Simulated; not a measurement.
# MgSiH2F at 6 levels of theory: results, times and hardware

MgSiH2F has 5 atoms, and is taken here as neutral and with spin multiplicity 2. A run at the CCSD(T)/def2-TZVPP level (133 basis functions) needed 31 s, on 2 threads of an Intel Xeon Platinum 8488C (Sapphire Rapids). Every run below took under a minute.

Neighbour distances: Mg–Si 2.68 Å, Si–F 1.62 Å, Si–H 1.50 Å. Single points, computed with an electronic-structure code. Settings: def2-TZVPP (133 functions); unrestricted. Each run used 2 threads of an Intel Xeon Platinum 8488C (Sapphire Rapids).

| Method | Energy (hartree) | Correlation energy (hartree) | Wall time | Notes |
| --- | --- | --- | --- | --- |
| PBE-D4 | −590.32188 | – | 1.3 s |  |
| r²SCAN-D4 | −590.59442 | – | 3.0 s |  |
| B3LYP-D4 | −590.74171 | – | 1.9 s |  |
| PBE0-D4 | −590.36866 | – | 1.8 s |  |
| ωB97M-V | −590.62344 | – | 6.0 s |  |
| CCSD(T) | −589.83029 | −0.59370 | 31 s | 7 frozen orbitals |

No ratio to PBE-D4 is drawn for the higher levels, because of different settings or searches for a lower state.

The CCSD(T) run was launched with `dft run in.yaml --threads 2 --pin off --events-out ev --progress --plain --max-ram 4352MiB`.

Times are wall-clock times, each measured once on a shared host, where other jobs can slow it. The times of the program are those of a development build of December 2026. Unless noted, its times include a search for a lower state from other starts. Results belong to these settings; their convergence is not shown here.
